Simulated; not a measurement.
# The cost of calculations on C6H8Ge

C6H8Ge has 15 atoms, and is taken here as neutral and with spin multiplicity 3, which need not be its ground state. A run at the PBE0-D4/def2-TZVP level (282 basis functions) took 13 s, on one NVIDIA H100 GPU and 2 threads of an AMD EPYC 7R13 (Zen 3). Every run below took under a minute.

Neighbour distances: Ge–C 1.91 to 1.94 Å, C–C 1.22 Å, C–H 1.08 to 1.10 Å. Single points, run with an electronic-structure code. Settings: def2-TZVP (282 functions); unrestricted; no search from other starts. Each one ran with one NVIDIA H100 GPU and 2 threads of an AMD EPYC 7R13 (Zen 3).

| Method | Energy (hartree) | Wall time | Notes |
| --- | --- | --- | --- |
| PBE-D4 | −2309.61236 | 11 s | started from an earlier run |
| r²SCAN-D4 | −2310.09312 | 13 s | started from an earlier run |
| PBE0-D4 | −2309.69353 | 13 s |  |

No ratio to PBE-D4 is drawn for r²SCAN-D4 or PBE0-D4, because of different settings or a start from an earlier run.

The PBE0-D4 run was launched with `dft run in.yaml --threads 2 --pin off --events-out ev --progress --plain --max-ram 32768MiB --backend cuda --devices 0, --max-vram 18GiB`.

Times are wall-clock times, each measured once on a shared host, where other jobs can slow it. Other jobs may have used the GPU too. The times of the program are those of a development build of December 2026. The results hold for the settings shown, and need not be converged.
